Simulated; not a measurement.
The cost of calculations on C5H8O2S

C5H8O2S (SMILES O=CC1COCC1S) has 16 atoms, and is taken here as neutral and with spin multiplicity 1. A run at the r²SCAN-D4/def2-SVP level (156 basis functions) finished in 2.3 s, on 4 threads of an Arm Neoverse V1. Every run below took under ten seconds.

Neighbour distances include: C–S 1.83 Å, C–O 1.20 to 1.41 Å, C–C 1.51 to 1.55 Å, S–H 1.33 Å. Single points, computed with an electronic-structure code. Each one ran with 4 threads of an Arm Neoverse V1.

Method     Basis                     Energy (hartree)  Wall time  Notes
r²SCAN-D4  def2-SVP (156 functions)  −743.35487        2.3 s      no search from other starts
HF         STO-3G (52 functions)     −732.53194        0.24 s

No cost ratio is given, since the runs differ in settings.

The r²SCAN-D4/def2-SVP run was launched with:
    dft run input.yaml --threads 4 --pin off --max-ram 7830MiB --events-out events.jsonl --progress --plain --runs-dir runs

Times are wall-clock times, each measured once on a shared host, where other jobs can slow it. The program was a development build of December 2026, and later builds may differ in speed. Unless noted, its times include a search for a lower state from other starts. Results belong to these settings; their convergence is not shown here.
